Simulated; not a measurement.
# What HF and r²SCAN cost for C4H3N3

C4H3N3 (SMILES N#CC1=NCC=N1) has 10 atoms, and is taken here as neutral and with spin multiplicity 1. A run at the r²SCAN-D4/def2-SVP level (113 basis functions) finished in 1.8 s, on 2 threads of an Arm Neoverse V2. Every run below took under ten seconds.

Neighbour distances: C–N 1.14 to 1.43 Å, C–C 1.42 to 1.50 Å, C–H 1.07 to 1.09 Å. Single points, run with an electronic-structure code. Each one ran with 2 threads of an Arm Neoverse V2.

| Method | Basis | Energy (hartree) | Wall time | Notes |
| --- | --- | --- | --- | --- |
| r²SCAN-D4 | def2-SVP (113 functions) | −318.00635 | 1.8 s | no search from other starts |
| HF | STO-3G (38 functions) | −312.51176 | 0.16 s |  |

No ratio is drawn from the two times, since the runs differ in settings.

The r²SCAN-D4/def2-SVP run was launched with `dft run input.yaml --threads 2 --pin off --max-ram 4350MiB --events-out events.jsonl --progress --plain --runs-dir runs`.

Times are wall-clock times, each measured once on a host shared with other jobs, which makes it rough. The program was a development build of December 2026, and later builds may differ in speed. Unless noted, its times include a search for a lower state from other starts. The results hold for the settings shown, and need not be converged.
